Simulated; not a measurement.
The cost of calculations on B18N17H

The system is a supercell of composition B18N17H with a charge of +2 per cell. A run at the HSE06 level (36 atoms, 1×1×1 shifted k mesh) took 11 s, on 8 threads of an Arm Neoverse V1, building on an earlier run.

Cell: 36 atoms, edges of 7.465, 7.465 and 6.495 Å, angles of 90°, 90° and 120°, 8.71 Å³ per atom. Single points with forces, run with an electronic-structure code. Settings: a 1×1×1 shifted k mesh; no spin polarisation. Each one ran with 8 threads of an Arm Neoverse V1.

Method  Basis                         Gap (eV)  Largest force (eV/Å)  Wall time  Notes
PBE     PAW (an earlier set), 550 eV  1.89      0.026                 1.9 s
r²SCAN  PAW (an earlier set), 500 eV  2.36      0.333                 2.6 s
HSE06   PAW (an earlier set), 420 eV  3.21      0.423                 11 s       started from an earlier run; also populations and analysis of states

No ratio to PBE is drawn for r²SCAN or HSE06, since the runs differ in settings.

The HSE06 run was launched with:
    dft run input.yaml --threads 8 --pin off --max-ram 18841MiB --backend cpu --events-out ev --progress --plain --runs-dir out

Times are wall-clock times, each measured once on a host shared with other jobs, which makes it rough. The program was a development build of December 2026, and later builds may differ in speed. Gaps lie between the cell's highest filled and lowest empty level on the k mesh. The 1×1×1 mesh is coarse, and a denser one would cost more. The results hold for the settings shown, and need not be converged.
